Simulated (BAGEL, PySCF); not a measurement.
# The cost of calculations on C2H2F2O

C2H2F2O (SMILES O=CC(F)F) has 7 atoms, and is taken here as neutral and with spin multiplicity 1. A run at the CCSD(T)/6-311G* level (96 basis functions) finished in 1.9 min in PySCF, on 1 thread of an AMD EPYC (Zen 3). Every run below took under five minutes.

Neighbour distances: C–F 1.35 Å, C–O 1.19 Å, C–C 1.54 Å, C–H 1.10 Å. Single points, run with BAGEL 1.2.2. Settings: def2-SVP (80 functions); density fitting with qzvpp-jkfit. Each one ran with 1 thread of an Intel Xeon 6975P-C (Granite Rapids).

| Method | Energy (hartree) | HOMO–LUMO gap (eV) | Dipole (D) | Wall time |
| --- | --- | --- | --- | --- |
| HF | −350.33828 | 15.43 | 0.39 | 1.4 s |
| B3LYP | −352.02522 | 5.99 | 0.35 | 6.6 s |
| PBE0 | −351.66831 | 6.50 | 0.36 | 6.0 s |

No ratio to HF is drawn for B3LYP or PBE0, because of a very short run.

Another geometry was used too. Neighbour distances: C–F 1.36 Å, C–O 1.20 Å, C–C 1.52 Å, C–H 1.09 to 1.11 Å. Single point, run with PySCF 2.14.0. Settings: 6-311G* (96 functions); sfX2C. CCSD(T) (5 frozen orbitals) took 1.9 min on 1 thread of an AMD EPYC (Zen 3). Result: energy −351.85357 hartree, correlation energy −0.90338 hartree.

The CCSD(T)/6-311G* run was launched with `OMP_NUM_THREADS=1 python run.py`.

Each time is the wall time of a single run on a shared host, where other jobs can slow it. The results hold for the settings shown, and need not be converged.
